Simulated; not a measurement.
# AgSi32C31: results and run times by method

The system is a supercell of composition AgSi32C31. A run at the HSE06 level (64 atoms, 1×1×1 shifted k mesh) needed 14 s, on one NVIDIA GB200 GPU and 8 threads of an Arm Neoverse V2. Every run below took under a minute.

Cell: 64 atoms, edges of 8.714 Å, angles of 90°, 10.34 Å³ per atom. Single points with forces, populations and analysis of states, run with an electronic-structure code. Settings: a 1×1×1 shifted k mesh; spin-polarised; symmetry off. Each one ran with one NVIDIA GB200 GPU and 8 threads of an Arm Neoverse V2.
- r²SCAN (plane waves to 500 eV with PAW): 3.6 s; gap 0.44 eV, largest force 0.332 eV/Å, net moment 1.00 μB
- HSE06 (plane waves to 420 eV with PAW): 14 s; largest force 0.234 eV/Å

No ratio is drawn from the two times, since the runs differ in settings. At one k point in this cell, the results of HSE06 may be off.

The HSE06 run was launched with `dft run in.yaml --threads 8 --pin off --max-ram 118750MiB --runs-dir r --events-out ev --progress --plain --backend cuda --devices 0, --max-vram 170GiB`.

Each time is the wall time of a single run on a shared host, where other jobs can slow it. Other jobs may have used the GPU too. The times of the program are those of a development build of December 2026. With spin, its times can include a search for a lower state. Gaps lie between the cell's highest filled and lowest empty level on the k mesh. The 1×1×1 mesh is coarse, and a denser one would cost more. The results hold for the settings shown, and need not be converged.
